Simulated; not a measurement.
# The cost of calculations on C2H10Si3

C2H10Si3 (SMILES [SiH3]CC1[SiH2][SiH2]1) has 15 atoms, and is taken here as neutral and with spin multiplicity 1. A run at the CCSD(T)/def2-TZVPP level (328 basis functions) finished in 4.3 s, on one NVIDIA H100 GPU and 2 threads of an AMD EPYC 7R13 (Zen 3). Every run below took under ten seconds.

Neighbour distances include: Si–Si 2.25 Å, Si–C 1.88 to 1.91 Å, C–C 1.52 Å, Si–H 1.48 to 1.49 Å. Single points, run with an electronic-structure code. Hardware for each run: one NVIDIA H100 GPU and 2 threads of an AMD EPYC 7R13 (Zen 3).

| Method | Basis | Energy (hartree) | Correlation energy (hartree) | HOMO–LUMO gap (eV) | Dipole (D) | Wall time | Notes |
| --- | --- | --- | --- | --- | --- | --- | --- |
| PBE-D4 | def2-TZVPP (328 functions) | −950.14999 | – | 4.63 | 0.65 | 2.2 s | also forces |
| r²SCAN-D4 | def2-TZVPP (328 functions) | −950.58203 | – | 5.11 | 0.65 | 2.1 s | also forces |
| B3LYP-D4 | def2-TZVPP (328 functions) | −950.80336 | – | 6.05 | 0.63 | 3.6 s | also forces |
| PBE0-D4 | def2-TZVPP (328 functions) | −950.25388 | – | 6.43 | – | 2.5 s |  |
| ωB97X-V | def2-TZVPP (328 functions) | −950.55319 | – | 10.57 | – | 2.9 s |  |
| B2PLYP | def2-TZVPP (328 functions) | −950.26059 | – | – | – | 2.3 s | 17 frozen orbitals |
| MP2 | def2-QZVPP (624 functions) | −949.15833 | −0.77118 | – | – | 3.3 s | 17 frozen orbitals |
| CCSD(T) | def2-TZVPP (328 functions) | −949.18667 | −0.82981 | – | – | 4.3 s | 17 frozen orbitals |

No ratio to PBE-D4/def2-TZVPP is drawn for the higher levels, because of different settings or a GPU on a shared host.

The CCSD(T)/def2-TZVPP run was launched with `dft run in.yaml --threads 2 --pin off --events-out ev --progress --plain --max-ram 22528MiB --backend cuda --devices 0, --max-vram 18GiB`.

Times are wall-clock times, each measured once on a shared host, where other jobs can slow it. Other jobs may have used the GPU too. The times of the program are those of a development build of December 2026. Unless noted, its times include a search for a lower state from other starts. The results hold for the settings shown, and need not be converged.
